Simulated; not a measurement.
# How long does CCSD(T) take for Al2BSiH5?

Al2BSiH5 has 9 atoms, and is taken here as neutral and with spin multiplicity 1. A run at the CCSD(T)/def2-TZVPP level (227 basis functions) needed 48 s, on 2 threads of an Intel Xeon at 2.3 GHz.

Neighbour distances include: Al–Si 2.34 to 2.44 Å, Al–Al 2.49 Å, Al–B 2.11 Å, Si–H 1.50 to 1.57 Å. Single points, run with an electronic-structure code. Settings: def2-TZVPP (227 functions). Each run used 2 threads of an Intel Xeon at 2.3 GHz.

| Method | Energy (hartree) | Correlation energy (hartree) | HOMO–LUMO gap (eV) | Wall time | Notes |
| --- | --- | --- | --- | --- | --- |
| PBE-D4 | −801.67763 | – | – | 2.6 s |  |
| r²SCAN-D4 | −802.04040 | – | – | 5.5 s |  |
| B3LYP-D4 | −802.22132 | – | – | 4.7 s |  |
| PBE0-D4 | −801.75677 | – | 3.35 | 4.3 s |  |
| ωB97M-V | −802.04929 | – | – | 12 s |  |
| CCSD(T) | −800.73861 | −0.45318 | – | 48 s | 16 frozen orbitals |

On like hardware and at like settings, r²SCAN-D4 took about 2.1 times as long as PBE-D4, ωB97M-V about 4.4 times and CCSD(T) about 18 times.

The CCSD(T) run was launched with `dft run in.yaml --threads 2 --pin off --events-out ev --progress --plain --max-ram 4352MiB`.

Each time is the wall time of a single run on a host shared with other jobs, which makes it rough. The program was a development build of December 2026, and later builds may differ in speed. Unless noted, its times include a search for a lower state from other starts. The results hold for the settings shown, and need not be converged.
